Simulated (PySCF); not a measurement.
# C4H8P: results and run times by method

C4H8P (SMILES CCC1=C[PH2+]1) has 13 atoms, and is taken here with a charge of +1 and with spin multiplicity 1. A TDDFT calculation at the B3LYP/def2-SVPD level (168 basis functions) finished in 37 s in PySCF, on 1 thread of an Arm Neoverse N1. Every run below took under a minute.

Neighbour distances: C–P 1.77 to 1.79 Å, C–C 1.30 to 1.54 Å, P–H 1.40 to 1.44 Å, C–H 1.09 to 1.26 Å. TDDFT calculation with polarisability and fields on a grid, computed with PySCF 2.14.0 (with in-house routines). Settings: def2-SVPD (168 functions); density fitting. B3LYP (5 singlets and 2 triplets) took 37 s on 1 thread of an Arm Neoverse N1. Result: lowest singlet excitation 5.85 eV, HOMO–LUMO gap 6.87 eV.

The geometry is the same as above. NMR calculation with field gradients and fields on a grid, run with PySCF 2.14.0 (with in-house routines). Settings: pcSseg-1 (132 functions); density fitting. PBE0 took 30 s on 1 thread of an Arm Neoverse N1. Result: mean C shielding 105.8 ppm, mean H shielding 25.97 ppm, HOMO–LUMO gap 7.27 eV.

Each time is the wall time of a single run on a host shared with other jobs, which makes it rough. Results belong to these settings; their convergence is not shown here.
